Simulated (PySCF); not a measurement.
# C6H6FNO2 at 3 levels of theory: results, times and hardware

C6H6FNO2 (SMILES COC=C(C#N)OC=CF) has 16 atoms, and is taken here as neutral and with spin multiplicity 1. A TDDFT calculation at the PBE0/def2-SVPD level (257 basis functions) took 2.0 min in PySCF, on 1 thread of an Intel Xeon at 2.7 GHz. Every run below took under five minutes.

Neighbour distances include: C–F 1.34 Å, C–O 1.33 to 1.42 Å, C–N 1.15 Å, C–C 1.33 to 1.41 Å. TDDFT calculations with polarisability, run with PySCF 2.14.0 (with in-house routines). Settings: density fitting. Each one ran with 1 thread of an Intel Xeon at 2.7 GHz.
- KT2 (pcSseg-0, 102 functions; 1 singlet; continuum solvent, cyclohexane): 24 s; lowest singlet excitation 3.94 eV, HOMO–LUMO gap 3.50 eV
- KT3 (def2-SVPD, 257 functions; 6 singlets and 2 triplets): 2.6 min; lowest singlet excitation 4.07 eV, HOMO–LUMO gap 3.58 eV
- PBE0 (def2-SVPD, 257 functions; 6 singlets and 2 triplets): 2.0 min; lowest singlet excitation 4.81 eV, HOMO–LUMO gap 5.53 eV

No ratio to KT2/pcSseg-0 is drawn for PBE0/def2-SVPD, since the runs differ in settings.

Each time is the wall time of a single run on a host shared with other jobs, which makes it rough. Results belong to these settings; their convergence is not shown here.
